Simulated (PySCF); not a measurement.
# The cost of calculations on BGeH3Cl2

The system is BGeH3Cl2 in a periodic box. A run at the G₀W₀@PBE0 level (7 atoms, 1×1×1 k mesh) finished in 1.9 min in PySCF, on 2 threads of an Intel Xeon at 2.7 GHz, building on an earlier run.

Cell: 7 atoms, edges of 13.000 Å, angles of 90°. Single points, computed with PySCF 2.14.0. Settings: Gaussian basis pob-tzvp-rev2 (all-electron); a 1×1×1 k mesh; no spin polarisation; integrals read from an earlier run. Each run used 2 threads of an Intel Xeon at 2.7 GHz.

| Method | Gap (eV) | Correlation energy (eV/atom) | Wall time | Notes |
| --- | --- | --- | --- | --- |
| RPA@PBE | – | −3.534 | 1.8 min | 20 frozen bands; time includes a second solve with a finite-size correction |
| G₀W₀@PBE0 | 10.28 | – | 1.9 min | 20 frozen bands |

No ratio is drawn from the two times, because of a start from an earlier run. The 10.28 eV of G₀W₀@PBE0 is a quasiparticle gap; its starting point has 6.45 eV.

The G₀W₀@PBE0 run was launched with `OMP_NUM_THREADS=2 python -u run.py > log`.

Each time is the wall time of a single run on a shared host, where other jobs can slow it. Gaps lie between the cell's highest filled and lowest empty level on the k mesh. The results hold for the settings shown, and need not be converged.
